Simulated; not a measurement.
C5H15NSi at 9 levels of theory: results, times and hardware

C5H15NSi has 22 atoms, and is taken here as neutral and with spin multiplicity 1. A run at the RPA@PBE/def2-TZVP level (313 basis functions) needed 7.0 s, on 4 threads of an Intel Xeon 6975P-C (Granite Rapids), building on an earlier run.

Neighbour distances include: Si–N 1.76 Å, Si–C 1.89 Å, C–N 1.47 Å, C–C 1.53 to 1.54 Å. Single points, run with an electronic-structure code. Settings: no search from other starts. Each one ran with 4 threads of an Intel Xeon 6975P-C (Granite Rapids).

Method     Basis                      Energy (hartree)  Correlation energy (hartree)  HOMO–LUMO gap (eV)  Dipole (D)  Wall time  Notes
PBE-D4     def2-TZVP (313 functions)  −543.46042        –                             5.13                0.95        2.8 s      started from an earlier run; also forces
revPBE-D4  def2-TZVP (313 functions)  −543.86284        –                             5.16                –           2.1 s      started from an earlier run
r²SCAN-D4  def2-TZVP (313 functions)  −543.77272        –                             6.05                –           3.5 s      started from an earlier run
HF         STO-3G (54 functions)      −535.17095        –                             20.06               –           0.20 s
PBE0-D4    def2-TZVP (313 functions)  −543.53251        –                             7.27                –           3.5 s      started from an earlier run
ωB97X-V    def2-TZVP (313 functions)  −543.84032        –                             11.49               –           8.0 s      started from an earlier run
PBE-QIDH   def2-TZVP (313 functions)  −543.38703        –                             –                   –           6.5 s      11 frozen orbitals; started from an earlier run
MP2        def2-TZVP (313 functions)  −542.78593        −1.18738                      –                   –           4.0 s      11 frozen orbitals; started from an earlier run
RPA@PBE    def2-TZVP (313 functions)  −543.53460        −2.00881                      –                   –           7.0 s      11 frozen orbitals; started from an earlier run

No ratio to PBE-D4/def2-TZVP is drawn for the higher levels, since the runs differ in settings.

The RPA@PBE/def2-TZVP run was launched with:
    dft run in.yaml --threads 4 --pin off --events-out ev --progress --plain --max-ram 4787MiB

Each time is the wall time of a single run on a shared host, where other jobs can slow it. The program was a development build of December 2026, and later builds may differ in speed. Results belong to these settings; their convergence is not shown here.
